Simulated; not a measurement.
How long does r²SCAN take for Si4H8F?

Si4H8F (SMILES F[SiH]([SiH2+])[SiH2][SiH3]) has 13 atoms, and is taken here with a charge of +1 and with spin multiplicity 1. A run at the r²SCAN-D4/def2-SVP level (126 basis functions) finished in 3.3 s, on 2 threads of an Arm Neoverse V2. Every run below took under ten seconds.

Neighbour distances: Si–Si 2.35 to 2.39 Å, Si–F 1.63 Å, Si–H 1.46 to 1.48 Å. Single points, run with an electronic-structure code. Each run used 2 threads of an Arm Neoverse V2.

Method     Basis                     Energy (hartree)  HOMO–LUMO gap (eV)  Wall time  Notes
r²SCAN-D4  def2-SVP (126 functions)  −1261.72464       1.90                3.3 s      no search from other starts
HF         STO-3G (49 functions)     −1244.93888       –                   0.26 s

No cost ratio is given, since the runs differ in settings.

The r²SCAN-D4/def2-SVP run was launched with:
    dft run input.yaml --threads 2 --pin off --max-ram 4350MiB --events-out events.jsonl --progress --plain --runs-dir runs

Each time is the wall time of a single run on a shared host, where other jobs can slow it. The times of the program are those of a development build of December 2026. Unless noted, its times include a search for a lower state from other starts. Results belong to these settings; their convergence is not shown here.
